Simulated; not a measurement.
# How long does r²SCAN take for CHClISi?

CHClISi (SMILES Cl.[C][Si]I) has 5 atoms, and is taken here as neutral and with spin multiplicity 2. A run at the r²SCAN-D4/def2-SVP level (81 basis functions) needed 9.9 s, on 1 thread of an Arm Neoverse V2. Every run below took under a minute.

Neighbour distances: Si–I 2.46 Å, Si–C 1.71 Å, Cl–H 1.28 Å. No bond of normal length joins CISi and HCl, which come within 3.47 Å. Single points, computed with an electronic-structure code. Settings: unrestricted. Each run used 1 thread of an Arm Neoverse V2.
- r²SCAN-D4 (def2-SVP, 81 functions; no search from other starts; core potential): 9.9 s; energy −1085.67945 hartree
- HF (STO-3G, 51 functions): 14 s; energy −7628.61617 hartree

No cost ratio is given, since the runs differ in settings. ⟨S²⟩ of the unrestricted determinant reaches 1.96, against 0.75 for a pure spin state.

The r²SCAN-D4/def2-SVP run was launched with `dft run input.yaml --threads 1 --pin off --max-ram 2610MiB --events-out events.jsonl --progress --plain --runs-dir runs`.

Times are wall-clock times, each measured once on a host shared with other jobs, which makes it rough. The times of the program are those of a development build of December 2026. Unless noted, its times include a search for a lower state from other starts. Results belong to these settings; their convergence is not shown here.
